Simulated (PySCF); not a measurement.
# How long does PBE0 take for C4H7BrN2Si?

C4H7BrN2Si (SMILES Cc1cnc(Br)n1[SiH3]) has 15 atoms, and is taken here as neutral and with spin multiplicity 1. An NMR calculation at the PBE0/pcSseg-1 level (202 basis functions) finished in 43 s in PySCF, on 1 thread of an Arm Neoverse V1.

Neighbour distances include: C–Br 1.86 Å, Si–N 1.76 Å, C–N 1.29 to 1.38 Å, C–C 1.36 to 1.48 Å. NMR calculation with field gradients, run with PySCF 2.14.0 (with in-house routines). Settings: pcSseg-1 (202 functions); density fitting. PBE0 took 43 s on 1 thread of an Arm Neoverse V1. Result: mean C shielding 79.5 ppm, mean H shielding 27.56 ppm, HOMO–LUMO gap 6.45 eV.

Neighbour distances include: C–Br 1.86 Å, Si–N 1.76 Å, C–N 1.29 to 1.38 Å, C–C 1.36 to 1.48 Å. NMR calculation, run with PySCF 2.14.0 (with in-house routines). Settings: pcSseg-1 (202 functions); density fitting; continuum solvent, water. ωB97X-D took 46 s on 1 thread of an Arm Neoverse V2. Result: mean C shielding 78.3 ppm, mean H shielding 27.60 ppm, HOMO–LUMO gap 10.11 eV.

Times are wall-clock times, each measured once on a shared host, where other jobs can slow it. The results hold for the settings shown, and need not be converged.
